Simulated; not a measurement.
# How long does BHLYP take for CH7FSi2?

CH7FSi2 (SMILES C[SiH](F)[SiH3]) has 11 atoms, and is taken here as neutral and with spin multiplicity 3, which need not be its ground state. A run at the BHLYP-D3(BJ)-ATM/aug-cc-pVDZ level (163 basis functions) finished in 12 s, on 4 threads of an Intel Xeon Platinum 8488C (Sapphire Rapids). Every run below took under a minute.

Neighbour distances include: Si–Si 2.35 Å, Si–F 1.61 Å, Si–C 1.86 Å, Si–H 1.49 Å. Single point with forces, computed with an electronic-structure code. Settings: aug-cc-pVDZ (163 functions); unrestricted. BHLYP-D3(BJ)-ATM took 12 s on 4 threads of an Intel Xeon Platinum 8488C (Sapphire Rapids). Result: energy −720.93692 hartree, dipole 2.28 D.

Another geometry was used too. Neighbour distances include: Si–Si 2.31 Å, Si–F 1.63 Å, Si–C 1.90 Å, Si–H 1.46 to 1.47 Å. Single point, computed with an electronic-structure code. Settings: def2-SVP (99 functions); unrestricted; no search from other starts. r²SCAN-D4 took 18 s on 1 thread of an AMD EPYC (Zen 3). Result: energy −720.57204 hartree.

The BHLYP-D3(BJ)-ATM/aug-cc-pVDZ run was launched with `dft run in.yaml --threads 4 --pin off --events-out ev --progress --plain --max-ram 10444MiB`.

Each time is the wall time of a single run on a host shared with other jobs, which makes it rough. The program was a development build of December 2026, and later builds may differ in speed. Unless noted, its times include a search for a lower state from other starts. Results belong to these settings; their convergence is not shown here.
